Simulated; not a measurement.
What LDA and CCSD(T) cost for C2H4OSeSi

C2H4OSeSi (SMILES O=C([SiH3])C=[Se]) has 9 atoms, and is taken here as neutral and with spin multiplicity 1. A run at the CCSD(T)/def2-TZVPP level (239 basis functions) needed 2.9 min, on 4 threads of an Arm Neoverse V1. Every run below took under five minutes.

Neighbour distances include: C–Se 1.75 Å, Si–C 1.94 Å, C–O 1.21 Å, C–C 1.49 Å. Single points, run with an electronic-structure code. Each one ran with 4 threads of an Arm Neoverse V1.

Method      Basis                       Energy (hartree)  Correlation energy (hartree)  HOMO–LUMO gap (eV)  Dipole (D)  Wall time  Notes
LDA         def2-TZVPP (239 functions)  −2839.05892       –                             0.86                –           1.8 s
revPBE-D4   def2-TZVPP (239 functions)  −2844.62647       –                             0.96                –           2.6 s
B97M-V      def2-TZVPP (239 functions)  −2844.36666       –                             1.47                –           12 s
r²SCAN-D4   def2-TZVPP (239 functions)  −2844.78074       –                             1.19                1.39        6.0 s      also forces
HSE06-D4    def2-TZVPP (239 functions)  −2844.31179       –                             2.26                –           3.8 s
PBE0-D4     def2-TZVPP (239 functions)  −2844.32326       –                             3.04                –           3.5 s
r²SCANh-D4  def2-TZVPP (239 functions)  −2844.76469       –                             1.99                –           6.0 s
B2PLYP      def2-TZVPP (239 functions)  −2844.28713       –                             –                   –           7.0 s      17 frozen orbitals
MP2         def2-QZVPP (450 functions)  −2843.06290       −1.28509                      –                   –           34 s       17 frozen orbitals
RPA@PBE     def2-TZVPP (239 functions)  −2843.13651       −1.49571                      –                   –           7.5 s      17 frozen orbitals
CCSD(T)     def2-TZVPP (239 functions)  −2842.72321       −1.00835                      –                   –           2.9 min    17 frozen orbitals

On like hardware and at like settings, B2PLYP/def2-TZVPP took about 3.9 times as long as LDA/def2-TZVPP, RPA@PBE/def2-TZVPP about 4.2 times and CCSD(T)/def2-TZVPP about 97 times. No ratio to LDA/def2-TZVPP is drawn for r²SCAN-D4/def2-TZVPP or MP2/def2-QZVPP, since the runs differ in settings.

The CCSD(T)/def2-TZVPP run was launched with:
    dft run in.yaml --threads 4 --pin off --events-out ev --progress --plain --max-ram 10444MiB

Each time is the wall time of a single run on a host shared with other jobs, which makes it rough. The times of the program are those of a development build of December 2026. Unless noted, its times include a search for a lower state from other starts. Results belong to these settings; their convergence is not shown here.
